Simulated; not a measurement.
How long does CCSD(T) take for BeCl3?

BeCl3 has 4 atoms, and is taken here as neutral and with spin multiplicity 2. A run at the CCSD(T)/def2-TZVPPD level (175 basis functions) took 5.6 min, on 4 threads of an Arm Neoverse V1, building on an earlier run.

Neighbour distances: Be–Cl 1.93 Å. Single points, computed with an electronic-structure code. Settings: unrestricted; no search from other starts; started from an earlier run. Each one ran with 4 threads of an Arm Neoverse V1.

Method     Basis                        Energy (hartree)  Correlation energy (hartree)  Wall time  Notes
PBE-D4     def2-TZVPD (160 functions)   −1394.91535       –                             2.9 s
r²SCAN-D4  def2-TZVPD (160 functions)   −1395.40390       –                             6.5 s
PBE0-D4    def2-TZVPD (160 functions)   −1395.01474       –                             4.3 s
CCSD(T)    def2-TZVPPD (175 functions)  −1393.97940       −0.70815                      5.6 min    15 frozen orbitals

No ratio to PBE-D4/def2-TZVPD is drawn for r²SCAN-D4/def2-TZVPD, PBE0-D4/def2-TZVPD or CCSD(T)/def2-TZVPPD, because of different settings or a start from an earlier run. The T1 diagnostic reaches 0.064, so coupled cluster is less dependable here than usual.

The CCSD(T)/def2-TZVPPD run was launched with:
    dft run in.yaml --threads 4 --pin off --events-out ev --progress --plain --max-ram 3916MiB

Times are wall-clock times, each measured once on a host shared with other jobs, which makes it rough. The program was a development build of December 2026, and later builds may differ in speed. Results belong to these settings; their convergence is not shown here.
